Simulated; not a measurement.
# BGeSiH6Br: results and run times by method

BGeSiH6Br (SMILES [BH2][GeH]([SiH3])[Br]) has 10 atoms, and is taken here as neutral and with spin multiplicity 1. A run at the CCSD(T)/def2-SVP level (126 basis functions) took 23 s, on 2 threads of an Arm Neoverse V1. Every run below took under a minute.

Neighbour distances include: Ge–Br 2.36 Å, Ge–Si 2.41 Å, B–Ge 2.05 Å, Ge–H 1.55 Å. Single points, run with an electronic-structure code. Each run used 2 threads of an Arm Neoverse V1.

| Method | Basis | Energy (hartree) | Correlation energy (hartree) | Wall time | Notes |
| --- | --- | --- | --- | --- | --- |
| MP2 | def2-TZVPP (253 functions) | −4965.68730 | −0.75539 | 9.6 s | 24 frozen orbitals |
| CCSD(T) | def2-SVP (126 functions) | −4964.92163 | −0.70296 | 23 s | 24 frozen orbitals |

No ratio is drawn from the two times, since the runs differ in settings.

Another geometry was used too. Neighbour distances include: Ge–Br 2.34 Å, Ge–Si 2.38 Å, B–Ge 2.01 Å, Ge–H 1.54 Å. Single point, run with an electronic-structure code. Settings: def2-SVP (126 functions); no search from other starts. r²SCAN-D4 took 2.4 s on 2 threads of an Arm Neoverse V1. Result: energy −4968.36418 hartree, HOMO–LUMO gap 3.16 eV.

The CCSD(T)/def2-SVP run was launched with `dft run input.yaml --threads 2 --pin off --max-ram 5220MiB --events-out events.jsonl --progress --plain --runs-dir runs`.

Times are wall-clock times, each measured once on a shared host, where other jobs can slow it. The times of the program are those of a development build of December 2026. Unless noted, its times include a search for a lower state from other starts. The results hold for the settings shown, and need not be converged.
